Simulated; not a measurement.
# What PBE and r²SCAN cost for CaCu5

The system is a crystal of composition CaCu5. A relaxation of cell and atoms at the r²SCAN level (6 atoms, 12×12×10 k mesh) needed 5.0 min, on 1 thread of an Arm Neoverse V2. Every run below took under ten minutes.

Starting cell: 6 atoms, space group P6/mmm, edges of 5.046, 5.046 and 4.017 Å, angles of 90°, 90° and 120°, 14.76 Å³ per atom. Relaxations of cell and atoms, computed with an electronic-structure code. Settings: a 12×12×10 k mesh; no spin polarisation.

| Method | Basis | Relaxed volume (Å³/atom) | Gap (eV) | Wall time | Hardware | Notes |
| --- | --- | --- | --- | --- | --- | --- |
| PBE | PAW, 420 eV | 15.33 | none | 2.3 min | 1 thread, Intel Xeon Platinum 8488C (Sapphire Rapids) |  |
| r²SCAN | PAW, 500 eV | 14.74 | none | 5.0 min | 1 thread, Arm Neoverse V2 | also fields on a grid |

No cost ratio is given, since the runs differ in hardware and settings.

The r²SCAN run was launched with `dft run input.yaml --threads 1 --pin off --max-ram 2560MiB --backend cpu --events-out ev --progress --plain --runs-dir out`.

Each time is the wall time of a single run on a host shared with other jobs, which makes it rough. The times of the program are those of a development build of December 2026. Results belong to these settings; their convergence is not shown here.
